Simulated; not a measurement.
# The cost of calculations on CH3FOSi

CH3FOSi has 7 atoms, and is taken here as neutral and with spin multiplicity 1. A run at the CCSD(T)/def2-SVP level (75 basis functions) finished in 3.6 s, on 1 thread of an Intel Xeon Platinum 8259CL (Cascade Lake). Every run below took under ten seconds.

Neighbour distances include: Si–F 1.62 Å, Si–O 1.64 Å, Si–C 1.68 Å, O–H 0.96 Å. Single points, computed with an electronic-structure code. Settings: def2-SVP (75 functions). Each one ran with 1 thread of an Intel Xeon Platinum 8259CL (Cascade Lake).

| Method | Energy (hartree) | Correlation energy (hartree) | Wall time | Notes |
| --- | --- | --- | --- | --- |
| PBE | −503.87283 | – | 1.5 s |  |
| SVWN5 | −501.56004 | – | 0.73 s |  |
| r²SCAN | −504.12097 | – | 2.4 s |  |
| HF | −502.62266 | – | 0.69 s |  |
| B3LYP | −504.26786 | – | 1.7 s |  |
| CAM-B3LYP | −504.18270 | – | 1.8 s |  |
| PBE0-D4 | −503.90731 | – | 1.6 s |  |
| B2PLYP | −503.94055 | – | 3.3 s | 8 frozen orbitals |
| MP2 | −503.22054 | −0.59788 | 0.85 s | 8 frozen orbitals |
| RPA@PBE | −503.50367 | −0.92011 | 2.3 s | 8 frozen orbitals |
| CCSD(T) | −503.25992 | −0.63726 | 3.6 s | 8 frozen orbitals |

On like hardware and at like settings, r²SCAN took about 1.6 times as long as PBE, and PBE0-D4 about as long. No ratio to PBE is drawn for some of the others, because of different settings or possibly different loads on the hosts. MP2 gives 94 % of the correlation energy of CCSD(T).

The CCSD(T) run was launched with `dft run in.yaml --threads 1 --pin off --max-ram 3480MiB --events-out events.jsonl --progress --plain --runs-dir runs`.

Each time is the wall time of a single run on a shared host, where other jobs can slow it. The times of the program are those of a development build of December 2026. Unless noted, its times include a search for a lower state from other starts. The results hold for the settings shown, and need not be converged.
